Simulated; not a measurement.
# The cost of calculations on KGaSiHO

KGaSiHO has 5 atoms, and is taken here with a charge of −1 and with spin multiplicity 3, which need not be its ground state. A run at the CCSD(T)/def2-SVPD level (120 basis functions) finished in 71 s, on 2 threads of an Arm Neoverse V1.

Neighbour distances include: Ga–Si 2.70 Å, Ga–O 1.91 Å, K–Si 3.47 Å, K–O 2.55 Å. Single points, run with an electronic-structure code. Settings: unrestricted. Each run used 2 threads of an Arm Neoverse V1.
- PBE0 (def2-TZVPD, 182 functions; also forces): 20 s; energy −2889.58525 hartree
- MP2 (def2-TZVPPD, 195 functions; 20 frozen orbitals): 26 s; energy −2887.61388 hartree, correlation energy −0.72771 hartree
- CCSD(T) (def2-SVPD, 120 functions; 20 frozen orbitals): 71 s; energy −2886.95833 hartree, correlation energy −0.58671 hartree

No ratio to PBE0/def2-TZVPD is drawn for MP2/def2-TZVPPD or CCSD(T)/def2-SVPD, since the runs differ in settings. The highest filled level lies above zero in at least one run, where the extra charge is then held only by the finite basis.

The CCSD(T)/def2-SVPD run was launched with `dft run input.yaml --threads 2 --pin off --max-ram 4350MiB --events-out events.jsonl --progress --plain --runs-dir runs`.

Each time is the wall time of a single run on a shared host, where other jobs can slow it. The program was a development build of December 2026, and later builds may differ in speed. Unless noted, its times include a search for a lower state from other starts. Results belong to these settings; their convergence is not shown here.
